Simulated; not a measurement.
How long does r²SCAN take for FeGa47O72?

The system is a supercell of composition FeGa47O72 with a charge of −1 per cell. A run at the r²SCAN level (120 atoms, 1×1×1 shifted k mesh) finished in 17 s, on one NVIDIA GB300 GPU and 8 threads of an Arm Neoverse V2. Every run below took under a minute.

Cell: 120 atoms, edges of 12.277, 9.142 and 11.621 Å, angles of 90°, 103.7° and 90°, 10.56 Å³ per atom. Single point with forces, populations and analysis of states, computed with an electronic-structure code. Settings: plane waves to 500 eV with PAW; a 1×1×1 shifted k mesh; spin-polarised; symmetry off. r²SCAN took 17 s on one NVIDIA GB300 GPU and 8 threads of an Arm Neoverse V2. Result: gap 0.07 eV, net moment 4.04 μB.

Starting cell: 120 atoms, edges of 12.277, 9.142 and 11.621 Å, angles of 90°, 103.7° and 90°, 10.56 Å³ per atom. Its atoms' positions may differ from those above. Relaxation of the atoms, computed with an electronic-structure code. Further output: populations. Settings: plane waves to 420 eV with PAW; a 1×1×1 shifted k mesh; spin-polarised; symmetry off. PBEsol took 25 s on one NVIDIA GB300 GPU and 8 threads of an Arm Neoverse V2. Result: gap 0.06 eV, net moment 4.08 μB.

The r²SCAN run was launched with:
    dft run in.yaml --threads 8 --pin off --max-ram 118750MiB --runs-dir r --events-out ev --progress --plain --backend cuda --devices 0,

Each time is the wall time of a single run on a shared host, where other jobs can slow it. Other jobs may have used the GPU too. The program was a development build of December 2026, and later builds may differ in speed. With spin, its times can include a search for a lower state. Gaps lie between the cell's highest filled and lowest empty level on the k mesh. The results hold for the settings shown, and need not be converged.
